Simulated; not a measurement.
# How long does CCSD(T) take for C2BMg?

C2BMg (SMILES [C+]1=[C]2[Mg][B]12) has 4 atoms, and is taken here with a charge of +1 and with spin multiplicity 1. A run at the CCSD(T)/def2-TZVPP level (125 basis functions) took 20 s, on 1 thread of an Arm Neoverse V1. Every run below took under a minute.

Neighbour distances: Mg–C 2.16 Å, Mg–B 2.17 Å, C–C 1.28 Å, B–C 1.43 to 1.75 Å. Single points, computed with an electronic-structure code. Each run used 1 thread of an Arm Neoverse V1.
- PBE0 (def2-TZVPD, 146 functions; also forces): 4.8 s; energy −300.46703 hartree, HOMO–LUMO gap 3.76 eV
- CCSD(T) (def2-TZVPP, 125 functions; 4 frozen orbitals): 20 s; energy −300.21693 hartree, correlation energy −0.59125 hartree

No ratio is drawn from the two times, since the runs differ in settings.

The CCSD(T)/def2-TZVPP run was launched with `dft run input.yaml --threads 1 --pin off --max-ram 2610MiB --events-out events.jsonl --progress --plain --runs-dir runs`.

Times are wall-clock times, each measured once on a host shared with other jobs, which makes it rough. The program was a development build of December 2026, and later builds may differ in speed. Unless noted, its times include a search for a lower state from other starts. Results belong to these settings; their convergence is not shown here.
